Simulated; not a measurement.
# What PBE and r²SCAN cost for NaB4

The system is a crystal of composition NaB4. A run at the r²SCAN level (5 atoms, 10×8×8 k mesh) took 23 s, on 1 thread of an Arm Neoverse V1. Every run below took under five minutes.

Cell: 5 atoms, space group Pmmm, edges of 3.393, 4.216 and 4.438 Å, angles of 90°, 12.69 Å³ per atom. Single points with forces and stress, run with an electronic-structure code. Settings: a 10×8×8 k mesh; no spin polarisation. Each one ran with 1 thread of an Arm Neoverse V1.

| Method | Basis | Gap (eV) | Pressure (GPa) | Largest force (eV/Å) | Wall time | Notes |
| --- | --- | --- | --- | --- | --- | --- |
| PBE | PAW, 420 eV | none | 0.0 | 0.001 | 86 s | also bands on a path, DOS, Bader charges, populations and fields on a grid |
| r²SCAN | PAW, 500 eV | none | −1.1 | 0.107 | 23 s |  |

No cost ratio is given, since the runs differ in settings.

The r²SCAN run was launched with `dft run input.yaml --threads 1 --pin off --max-ram 2560MiB --backend cpu --events-out ev --progress --plain --runs-dir out`.

Each time is the wall time of a single run on a host shared with other jobs, which makes it rough. The program was a development build of December 2026, and later builds may differ in speed. Results belong to these settings; their convergence is not shown here.
